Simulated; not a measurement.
What PBE and CCSDT(Q) cost for SiP2H

SiP2H has 4 atoms, and is taken here with a charge of +1 and with spin multiplicity 5, which need not be its ground state. A run at the CCSDT(Q)/cc-pVDZ level (59 basis functions) needed 1.7 min, on 1 thread of an Arm Neoverse V1. Every run below took under five minutes.

Neighbour distances: P–P 2.06 Å, Si–P 2.19 Å, P–H 1.43 Å. Single points, run with an electronic-structure code. Each run used 1 thread of an Arm Neoverse V1.

Method    Basis                   Energy (hartree)  Correlation energy (hartree)  Wall time  Notes
PBE       cc-pVDZ (59 functions)  −971.87313        –                             17 s       unrestricted
r²SCAN    cc-pVDZ (59 functions)  −972.25354        –                             33 s       unrestricted; also forces
HF        cc-pVDZ (59 functions)  −970.59221        –                             7.0 s      unrestricted
B3LYP     cc-pVDZ (59 functions)  −972.38072        –                             11 s       unrestricted
BHLYP     cc-pVDZ (59 functions)  −972.32909        –                             9.5 s      unrestricted
ωB97X-V   cc-pVDZ (59 functions)  −972.15221        –                             32 s       unrestricted
B2PLYP    cc-pVDZ (59 functions)  −971.93968        –                             11 s       15 frozen orbitals; unrestricted
MP2       STO-3G (28 functions)   −959.77936        −0.05596                      1.3 s      15 frozen orbitals; unrestricted; also forces
RPA@PBE   cc-pVDZ (59 functions)  −971.02582        −0.48692                      30 s       15 frozen orbitals; unrestricted
BCCD(T)   cc-pVDZ (59 functions)  −970.88673        −0.30494                      31 s       15 frozen orbitals; restricted open-shell
CCSDT(Q)  cc-pVDZ (59 functions)  −970.89027        −0.29806                      1.7 min    15 frozen orbitals; unrestricted

No ratio to PBE/cc-pVDZ is drawn for the higher levels, because of different settings or searches for a lower state. The T1 diagnostic reaches 0.047, so coupled cluster is less dependable here than usual.

The CCSDT(Q)/cc-pVDZ run was launched with:
    dft run in.yaml --threads 1 --pin off --events-out ev --progress --plain --max-ram 2393MiB

Each time is the wall time of a single run on a host shared with other jobs, which makes it rough. The times of the program are those of a development build of December 2026. Unless noted, its times include a search for a lower state from other starts. Results belong to these settings; their convergence is not shown here.
